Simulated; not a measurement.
# How long does r²SCAN take for MnCo2Sn?

The system is a crystal of composition MnCo2Sn. A relaxation of cell and atoms at the r²SCAN level (4 atoms, 14×14×14 k mesh) took 5.1 min, on 1 thread of an Arm Neoverse V1. Every run below took under ten minutes.

Starting cell: 4 atoms, space group Fm-3m, edges of 4.211 Å, angles of 60°, 13.20 Å³ per atom. Relaxations of cell and atoms, computed with an electronic-structure code. Further output: populations. Settings: a 14×14×14 k mesh; spin-polarised.

| Method | Basis | Relaxed volume (Å³/atom) | Gap (eV) | Net moment (μB) | Wall time | Hardware |
| --- | --- | --- | --- | --- | --- | --- |
| PBE | PAW, 420 eV | 13.42 | none | 5.03 | 1.7 min | 1 thread, Arm Neoverse V2 |
| r²SCAN | PAW, 500 eV | 13.17 | none | 5.19 | 5.1 min | 1 thread, Arm Neoverse V1 |

No cost ratio is given, since the runs differ in hardware and settings.

The r²SCAN run was launched with `dft run input.yaml --threads 1 --pin off --max-ram 2560MiB --backend cpu --events-out ev --progress --plain --runs-dir out`.

Each time is the wall time of a single run on a host shared with other jobs, which makes it rough. The times of the program are those of a development build of December 2026. With spin, its times can include a search for a lower state. Some runs may not have reached the lowest state. The results hold for the settings shown, and need not be converged.
